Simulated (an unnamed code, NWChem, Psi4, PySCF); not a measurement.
C8H9F5O2 at 10 levels of theory: results, times and hardware

C8H9F5O2 (SMILES C=C(C)CCOC(=O)C(F)(F)C(F)(F)F) has 24 atoms, and is taken here as neutral and with spin multiplicity 1. A run at the G₀W₀@SVWN5/DZVP level (243 basis functions) took 99 s in PySCF, on 8 threads of an AMD EPYC 7R43 (Zen 3).

Neighbour distances: C–F 1.33 to 1.35 Å, C–O 1.19 to 1.44 Å, C–C 1.32 to 1.56 Å, C–H 1.07 to 1.09 Å. Single points, run with PySCF 2.14.0.

Method      Basis                     Energy (hartree)  HOMO–LUMO gap (eV)  Dipole (D)  Wall time  Hardware                                                Notes
PBE         def2-SVP (255 functions)  −958.18027        4.70                3.41        27 s       8 threads, Intel Xeon Platinum 8488C (Sapphire Rapids)  density fitting with def2-universal-jkfit; also forces
r²SCAN      def2-SVP (255 functions)  −958.73395        5.00                3.60        45 s       8 threads, AMD EPYC 7R43 (Zen 3)                        density fitting with def2-universal-jkfit; also forces
HF          def2-SVP (255 functions)  −954.34872        13.56               3.79        22 s       8 threads, Arm Neoverse V1                              also forces
B3LYP       6-31G* (228 functions)    −959.88388        6.41                3.43        77 s       8 threads, Arm Neoverse V1                              also forces
PBE0        def2-SVP (255 functions)  −958.20910        6.84                3.56        96 s       8 threads, Arm Neoverse V1                              also forces
G₀W₀@SVWN5  DZVP (243 functions)      –                 10.59               –           99 s       8 threads, AMD EPYC 7R43 (Zen 3)                        Cartesian functions

With matching settings and hardware, PBE0/def2-SVP took about 4.3 times as long as HF/def2-SVP. No ratio to HF/def2-SVP is drawn for B3LYP/6-31G* or G₀W₀@SVWN5/DZVP, since the runs differ in hardware or settings. The GW gap is that between quasiparticle levels.

The geometry is the same as above. Single points, run with Psi4 1.11. Settings: density fitting.

Method  Basis                     Energy (hartree)  Correlation energy (hartree)  HOMO–LUMO gap (eV)  Dipole (D)  Hardware                                               Notes
XLYP    cc-pVDZ (255 functions)   −960.40081        –                             –                   3.27        1 thread, AMD EPYC 9R14 (Zen 4)                        unrestricted
HF      def2-SVP (255 functions)  −954.34790        –                             13.56               3.79        1 thread, Intel Xeon Platinum 8488C (Sapphire Rapids)
PBE0    def2-SVP (255 functions)  −958.20912        –                             6.84                3.56        1 thread, Intel Xeon Platinum 8488C (Sapphire Rapids)
MP2     pcseg-1 (255 functions)   −957.16027        −2.34532                      –                   –           1 thread, Intel Xeon Platinum 8488C (Sapphire Rapids)  15 frozen orbitals; density fitting for correlation

The geometry is the same as above. Single points, computed with the unnamed code.

Method     Basis                     Energy (hartree)  Correlation energy (hartree)  HOMO–LUMO gap (eV)  Dipole (D)  Hardware                                        Notes
r²SCAN-D4  def2-SVP (255 functions)  −958.74009        –                             5.00                –           8 threads, Intel Xeon 6975P-C (Granite Rapids)  no search from other starts
HF         def2-SVP (255 functions)  −954.34872        –                             13.56               3.79        8 threads, AMD EPYC 9R14 (Zen 4)                also forces
PBE0       def2-SVP (255 functions)  −958.20910        –                             6.84                3.56        8 threads, AMD EPYC 9R14 (Zen 4)                also forces
MP2        pcseg-1 (255 functions)   −957.16044        −2.34497                      –                   –           8 threads, AMD EPYC 9R14 (Zen 4)                15 frozen orbitals; also forces

The geometry is the same as above. Single points, computed with NWChem 7.3.0.

Method    Basis                     Energy (hartree)  HOMO–LUMO gap (eV)  Dipole (D)  Hardware                                               Notes
r²SCAN-L  6-311G* (297 functions)   −960.14081        4.66                3.56        1 thread, Intel Xeon Platinum 8259CL (Cascade Lake)    density fitting with weigend coulomb fitting
B3LYP     6-311G** (324 functions)  −960.17864        6.31                3.59        1 thread, Intel Xeon Platinum 8488C (Sapphire Rapids)  also forces

The G₀W₀@SVWN5/DZVP run was launched with:
    OMP_NUM_THREADS=8 python run.py

Times are wall-clock times, each measured once on a host shared with other jobs, which makes it rough. The unnamed code was a development build of December 2026. The results hold for the settings shown, and need not be converged.
